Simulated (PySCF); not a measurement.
# C6H9F: results and run times by method

C6H9F (SMILES CCC(F)C1=CC1) has 16 atoms, and is taken here as neutral and with spin multiplicity 1. An NMR calculation at the PBE0/pcSseg-1 level (164 basis functions) finished in 17 s in PySCF, on 1 thread of an Arm Neoverse V2.

Neighbour distances: C–F 1.38 Å, C–C 1.30 to 1.52 Å, C–H 1.09 to 1.11 Å. NMR calculations, run with PySCF 2.14.0 (with in-house routines). Settings: pcSseg-1 (164 functions); density fitting. Each run used 1 thread of an Arm Neoverse V2.

| Method | Mean C shielding (ppm) | Mean H shielding (ppm) | HOMO–LUMO gap (eV) | Wall time | Notes |
| --- | --- | --- | --- | --- | --- |
| B97-2 | 120.1 | 28.90 | 6.94 | 14 s |  |
| PBE0 | 120.1 | 28.68 | 7.25 | 17 s | continuum solvent, methanol |

No ratio is drawn from the two times, since the runs differ in settings.

Each time is the wall time of a single run on a shared host, where other jobs can slow it. The results hold for the settings shown, and need not be converged.
